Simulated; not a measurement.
# GaAlSiH3O at 2 levels of theory: results, times and hardware

GaAlSiH3O (SMILES [H].[OH][Al][SiH][Ga]) has 7 atoms, and is taken here as neutral and with spin multiplicity 2. A run at the r²SCAN-D4/def2-SVP level (97 basis functions) finished in 2.4 s, on 2 threads of an Intel Xeon 6975P-C (Granite Rapids). Every run below took under ten seconds.

Neighbour distances include: Ga–Si 2.74 Å, Al–Si 2.47 Å, Al–O 1.76 Å, Si–H 1.51 Å. No bond of normal length joins GaAlSiH2O and H, which come within 2.29 Å. Single points, run with an electronic-structure code. Settings: unrestricted. Hardware for each run: 2 threads of an Intel Xeon 6975P-C (Granite Rapids).

| Method | Basis | Energy (hartree) | Wall time | Notes |
| --- | --- | --- | --- | --- |
| r²SCAN-D4 | def2-SVP (97 functions) | −2533.19619 | 2.4 s | no search from other starts |
| HF | STO-3G (44 functions) | −2501.02445 | 5.4 s |  |

No cost ratio is given, since the runs differ in settings. ⟨S²⟩ of the unrestricted determinant reaches 2.29, against 0.75 for a pure spin state.

The r²SCAN-D4/def2-SVP run was launched with `dft run input.yaml --threads 2 --pin off --max-ram 4350MiB --events-out events.jsonl --progress --plain --runs-dir runs`.

Each time is the wall time of a single run on a host shared with other jobs, which makes it rough. The program was a development build of December 2026, and later builds may differ in speed. Unless noted, its times include a search for a lower state from other starts. Results belong to these settings; their convergence is not shown here.
